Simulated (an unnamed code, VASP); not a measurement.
How long does r²SCAN take for BaBi2O4?

The system is a crystal of composition BaBi2O4. A relaxation of cell and atoms at the r²SCAN+rVV10 level (7 atoms, 4×4×4 k mesh) needed 1.7 h in VASP, with 1 MPI rank on an Intel Xeon.

Starting cell: 7 atoms, space group P-42m, edges of 5.233, 5.233 and 6.257 Å, angles of 90°, 24.47 Å³ per atom. Relaxation of cell and atoms, run with VASP 6.6.1. Settings: plane waves to 660 eV with PAW (Ba_sv, Bi_d, O); a 4×4×4 k mesh; no spin polarisation. r²SCAN+rVV10 took 1.7 h with 1 MPI rank on an Intel Xeon. Result: relaxed volume 24.70 Å³/atom, gap 0.32 eV.

The time of r²SCAN+rVV10 includes a first relaxation with PBE, which took 15 min.

Starting cell: 7 atoms, space group P1, edges of 5.216, 5.244 and 6.226 Å, angles of 88.6°, 90.6° and 90.4°, 24.32 Å³ per atom. Relaxation of cell and atoms, run with the unnamed code. Further output: fields on a grid. Settings: plane waves to 420 eV with PAW; a 4×4×4 k mesh; no spin polarisation; PBEsol. Result: relaxed volume 23.26 Å³/atom, gap 3.02 eV.

Each step of the r²SCAN+rVV10 run was launched with:
    mpirun -np 1 vasp_std > vasp.out

Times are wall-clock times, each measured once on a host shared with other jobs, which makes it rough. The unnamed code was a development build of December 2026. Gaps are read on the k mesh, which can miss the band edges. Results belong to these settings; their convergence is not shown here.
